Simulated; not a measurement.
# Timings for BSiH4Cl3: PBE, CCSD(T) and more

BSiH4Cl3 has 9 atoms, and is taken here as neutral and with spin multiplicity 1. A run at the CCSD(T)/def2-TZVPP level (255 basis functions) took 70 s, on 8 threads of an Arm Neoverse V2. Every run below took under five minutes.

Neighbour distances: B–Cl 1.74 Å, Si–H 1.48 to 1.49 Å. No bond of normal length joins BCl3 and SiH4, which come within 2.98 Å. The geometry need not be a minimum. Single points, computed with an electronic-structure code. Hardware for each run: 8 threads of an Arm Neoverse V2.

| Method | Basis | Energy (hartree) | Correlation energy (hartree) | HOMO–LUMO gap (eV) | Wall time | Notes |
| --- | --- | --- | --- | --- | --- | --- |
| LDA | def2-TZVPP (255 functions) | −1691.56822 | – | – | 0.70 s |  |
| PBE-D4 | def2-TZVPP (255 functions) | −1696.75286 | – | – | 1.0 s |  |
| B97M-V | def2-TZVPP (255 functions) | −1697.09312 | – | – | 4.1 s |  |
| r²SCAN-D4 | def2-TZVPP (255 functions) | −1697.37585 | – | – | 2.1 s |  |
| HF | STO-3G (45 functions) | −1676.13616 | – | – | 0.10 s |  |
| B3LYP-D4 | def2-TZVPP (255 functions) | −1697.59698 | – | – | 1.5 s |  |
| PBE0-D4 | def2-TZVPP (255 functions) | −1696.90100 | – | 7.39 | 1.8 s |  |
| ωB97M-V | def2-TZVPP (255 functions) | −1697.39957 | – | – | 4.4 s |  |
| B2PLYP | def2-TZVPP (255 functions) | −1696.97040 | – | – | 2.6 s | 21 frozen orbitals |
| MP2 | def2-QZVPP (457 functions) | −1695.54075 | −0.88359 | – | 9.0 s | 21 frozen orbitals |
| RPA@PBE | def2-TZVPP (255 functions) | −1695.93896 | −1.39477 | – | 2.4 s | 21 frozen orbitals |
| CCSD(T) | def2-TZVPP (255 functions) | −1695.52861 | −0.91942 | – | 70 s | 21 frozen orbitals |

On like hardware and at like settings, B2PLYP/def2-TZVPP took about 2.6 times as long as PBE-D4/def2-TZVPP, RPA@PBE/def2-TZVPP about 2.4 times and CCSD(T)/def2-TZVPP about 70 times. No ratio to PBE-D4/def2-TZVPP is drawn for MP2/def2-QZVPP, since the runs differ in settings.

The CCSD(T)/def2-TZVPP run was launched with `dft run in.yaml --threads 8 --pin off --events-out ev --progress --plain --max-ram 19148MiB`.

Times are wall-clock times, each measured once on a host shared with other jobs, which makes it rough. The program was a development build of December 2026, and later builds may differ in speed. Unless noted, its times include a search for a lower state from other starts. The results hold for the settings shown, and need not be converged.
